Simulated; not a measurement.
# Timings for Li3PS4: PBE and r²SCAN

The system is a periodic cell of composition Li3PS4. A run at the r²SCAN level (32 atoms, 2×4×5 k mesh) needed 1.8 min, on 1 thread of an Intel Xeon 6975P-C (Granite Rapids).

Cell: 32 atoms, space group Pnma, edges of 13.348, 7.863 and 6.111 Å, angles of 90°, 20.04 Å³ per atom. Single points with forces, stress, populations and field gradients, computed with an electronic-structure code. Settings: a 2×4×5 k mesh; no spin polarisation. Each run used 1 thread of an Intel Xeon 6975P-C (Granite Rapids).

| Method | Basis | Gap (eV) | Pressure (GPa) | Largest force (eV/Å) | Wall time |
| --- | --- | --- | --- | --- | --- |
| PBE | PAW, 420 eV | 2.47 | 1.5 | 0.358 | 63 s |
| r²SCAN | PAW, 500 eV | 2.83 | 0.4 | 0.089 | 1.8 min |

No ratio is drawn from the two times, since the runs differ in settings.

The r²SCAN run was launched with `dft run input.yaml --threads 1 --pin off --max-ram 2560MiB --backend cpu --events-out ev --progress --plain --runs-dir out`.

Each time is the wall time of a single run on a shared host, where other jobs can slow it. The program was a development build of December 2026, and later builds may differ in speed. Gaps are read on the k mesh, which can miss the band edges. Results belong to these settings; their convergence is not shown here.
